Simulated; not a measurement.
# TiSiO4 at 4 levels of theory: results, times and hardware

The system is a crystal of composition TiSiO4. A run at the HSE06 level (12 atoms, 4×4×4 k mesh) took 54 s, on one NVIDIA H100 GPU and 2 threads of an AMD EPYC 7R13 (Zen 3). Every run below took under a minute.

Cell: 12 atoms, space group P2/c, edges of 4.692, 4.354 and 5.231 Å, angles of 90°, 90° and 87.6°, 8.90 Å³ per atom. Single points with forces, stress and bands on a path, computed with an electronic-structure code. Settings: no spin polarisation. Each one ran with one NVIDIA H100 GPU and 2 threads of an AMD EPYC 7R13 (Zen 3).

| Method | Basis | k mesh | Gap (eV) | Pressure (GPa) | Largest force (eV/Å) | Wall time | Notes |
| --- | --- | --- | --- | --- | --- | --- | --- |
| PBE | PAW, 420 eV | 6×6×6 | 2.36 | 7.3 | 0.171 | 4.7 s |  |
| r²SCAN | PAW, 500 eV | 6×6×6 | 2.75 | 0.0 | 0.001 | 3.8 s | also fields on a grid |
| HSE06 | PAW, 420 eV | 4×4×4 | 3.98 | −2.6 | 0.243 | 54 s |  |
| PBE0 | PAW, 420 eV | 4×4×4 | 4.74 | −2.7 | 0.248 | 55 s |  |

No ratio to PBE is drawn for r²SCAN, HSE06 or PBE0, since the runs differ in settings.

Starting cell: 12 atoms, space group P2/c, edges of 4.391, 5.284 and 4.731 Å, angles of 90°, 87.7° and 90°, 9.14 Å³ per atom. Relaxation of cell and atoms, run with an electronic-structure code. Settings: plane waves to 500 eV with PAW; a 6×4×6 k mesh; no spin polarisation. r²SCAN took 27 s on one NVIDIA H100 GPU and 2 threads of an AMD EPYC 7R13 (Zen 3). Result: relaxed volume 8.90 Å³/atom, gap 2.75 eV.

Times are wall-clock times, each measured once on a host shared with other jobs, which makes it rough. Other jobs may have used the GPU too. The times of the program are those of a development build of December 2026. Gaps are read on the k mesh, which can miss the band edges. Results belong to these settings; their convergence is not shown here.
